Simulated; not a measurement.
# What r²SCAN and CCSD(T) cost for C4H8SSi

C4H8SSi (SMILES C=CC([SiH3])=CS) has 14 atoms, and is taken here as neutral and with spin multiplicity 1. A run at the CCSD(T)/def2-SVP level (132 basis functions) took 60 s, on 2 threads of an AMD EPYC (Zen 3). Every run below took under five minutes.

Neighbour distances include: C–S 1.77 Å, Si–C 1.89 Å, C–C 1.35 to 1.46 Å, S–H 1.36 Å. Single points, computed with an electronic-structure code. Each one ran with 2 threads of an AMD EPYC (Zen 3).

| Method | Basis | Energy (hartree) | Correlation energy (hartree) | Wall time | Notes |
| --- | --- | --- | --- | --- | --- |
| MP2 | def2-TZVPP (320 functions) | −843.57579 | −0.95280 | 33 s | 14 frozen orbitals |
| CCSD(T) | def2-SVP (132 functions) | −843.08394 | −0.87266 | 60 s | 14 frozen orbitals |

No cost ratio is given, since the runs differ in settings.

Another geometry was used too. Neighbour distances include: C–S 1.77 Å, Si–C 1.89 Å, C–C 1.33 to 1.45 Å, S–H 1.33 Å. Single point, computed with an electronic-structure code. Settings: def2-SVP (132 functions); no search from other starts. r²SCAN-D4 took 5.7 s on 2 threads of an AMD EPYC (Zen 3). Result: energy −844.39442 hartree, HOMO–LUMO gap 3.74 eV.

The CCSD(T)/def2-SVP run was launched with `dft run input.yaml --threads 2 --pin off --max-ram 5220MiB --events-out events.jsonl --progress --plain --runs-dir runs`.

Times are wall-clock times, each measured once on a shared host, where other jobs can slow it. The program was a development build of December 2026, and later builds may differ in speed. Unless noted, its times include a search for a lower state from other starts. Results belong to these settings; their convergence is not shown here.
